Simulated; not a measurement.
# The cost of calculations on C4Sn

C4Sn has 5 atoms, and is taken here as neutral and with spin multiplicity 5, which need not be its ground state. A run at the CCSD(T)/def2-TZVPP level (174 basis functions) finished in 8.3 min, on 4 threads of an Arm Neoverse V1, building on an earlier run.

Neighbour distances: Sn–C 2.17 Å, C–C 1.28 to 1.35 Å. Single points, computed with an electronic-structure code. Settings: unrestricted; no search from other starts. Each one ran with 4 threads of an Arm Neoverse V1.

| Method | Basis | Energy (hartree) | Correlation energy (hartree) | Wall time | Notes |
| --- | --- | --- | --- | --- | --- |
| LDA | def2-TZVP (174 functions) | −364.70247 | – | 1.4 s | core potential; started from an earlier run |
| PBE-D4 | def2-TZVP (174 functions) | −366.27029 | – | 2.4 s | core potential; started from an earlier run |
| r²SCAN-D4 | def2-TZVP (174 functions) | −366.44865 | – | 6.5 s | core potential; started from an earlier run |
| HF | STO-3G (47 functions) | −6112.53197 | – | 1.4 s |  |
| B3LYP-D4 | def2-TZVP (174 functions) | −366.53507 | – | 3.5 s | core potential; started from an earlier run |
| PBE0-D4 | def2-TZVP (174 functions) | −366.26476 | – | 3.6 s | core potential; started from an earlier run |
| MP2 | def2-TZVP (174 functions) | −365.35948 | −0.76989 | 20 s | 8 frozen orbitals; core potential; started from an earlier run |
| CCSD(T) | def2-TZVPP (174 functions) | −365.44009 | −0.85049 | 8.3 min | 8 frozen orbitals; core potential; started from an earlier run |

No ratio to PBE-D4/def2-TZVP is drawn for the higher levels, because of different settings or a start from an earlier run. ⟨S²⟩ of the unrestricted determinant reaches 6.53, against 6.00 for a pure spin state. The T1 diagnostic reaches 0.049, so coupled cluster is less dependable here than usual.

The CCSD(T)/def2-TZVPP run was launched with `dft run in.yaml --threads 4 --pin off --events-out ev --progress --plain --max-ram 4787MiB`.

Times are wall-clock times, each measured once on a shared host, where other jobs can slow it. The program was a development build of December 2026, and later builds may differ in speed. Results belong to these settings; their convergence is not shown here.
